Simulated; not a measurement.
# How long does PBE0 take for Ge5SiH14?

Ge5SiH14 has 20 atoms, and is taken here with a charge of +1 and with spin multiplicity 2. A run at the PBE0-D4/def2-TZVP level (361 basis functions) needed 41 s, on 4 threads of an Intel Xeon Platinum 8488C (Sapphire Rapids).

Neighbour distances: Ge–Ge 2.42 Å, Ge–Si 2.38 to 2.39 Å, Ge–H 1.54 Å, Si–H 1.50 Å. Single points, run with an electronic-structure code. Settings: def2-TZVP (361 functions); unrestricted; no search from other starts. Each run used 4 threads of an Intel Xeon Platinum 8488C (Sapphire Rapids).

| Method | Energy (hartree) | Wall time | Notes |
| --- | --- | --- | --- |
| PBE-D4 | −10680.90141 | 11 s | started from an earlier run |
| PBE0-D4 | −10681.20848 | 41 s |  |
| r²SCANh-D4 | −10682.52375 | 42 s | started from an earlier run |

No ratio to PBE-D4 is drawn for PBE0-D4 or r²SCANh-D4, because of different settings or a start from an earlier run.

The PBE0-D4 run was launched with `dft run in.yaml --threads 4 --pin off --events-out ev --progress --plain --max-ram 6963MiB`.

Times are wall-clock times, each measured once on a host shared with other jobs, which makes it rough. The program was a development build of December 2026, and later builds may differ in speed. Results belong to these settings; their convergence is not shown here.
